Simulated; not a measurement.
# Timings for C2H4BN: PBE, CCSD(T) and more

C2H4BN has 8 atoms, and is taken here as neutral and with spin multiplicity 1. A run at the CCSD(T)/def2-TZVPP level (180 basis functions) took 50 s, on 2 threads of an Intel Xeon at 2.5 GHz. Every run below took under a minute.

Neighbour distances: C–N 1.25 Å, B–N 1.31 Å, B–C 1.40 Å, C–H 1.08 to 1.09 Å. Single points, run with an electronic-structure code. Settings: def2-TZVPP (180 functions). Hardware for each run: 2 threads of an Intel Xeon at 2.5 GHz.
- PBE-D4: 4.2 s; energy −158.03107 hartree
- r²SCAN-D4: 6.0 s; energy −158.13972 hartree
- B3LYP-D4: 4.7 s; energy −158.25567 hartree
- PBE0-D4: 5.5 s; energy −158.03751 hartree, HOMO–LUMO gap 4.29 eV
- ωB97M-V: 10 s; energy −158.16003 hartree
- CCSD(T) (4 frozen orbitals): 50 s; energy −157.87774 hartree, correlation energy −0.67213 hartree

With matching settings and hardware, r²SCAN-D4 took about 1.4 times as long as PBE-D4, ωB97M-V about 2.4 times and CCSD(T) about 12 times.

The CCSD(T) run was launched with `dft run in.yaml --threads 2 --pin off --events-out ev --progress --plain --max-ram 4352MiB`.

Times are wall-clock times, each measured once on a shared host, where other jobs can slow it. The times of the program are those of a development build of December 2026. Unless noted, its times include a search for a lower state from other starts. The results hold for the settings shown, and need not be converged.
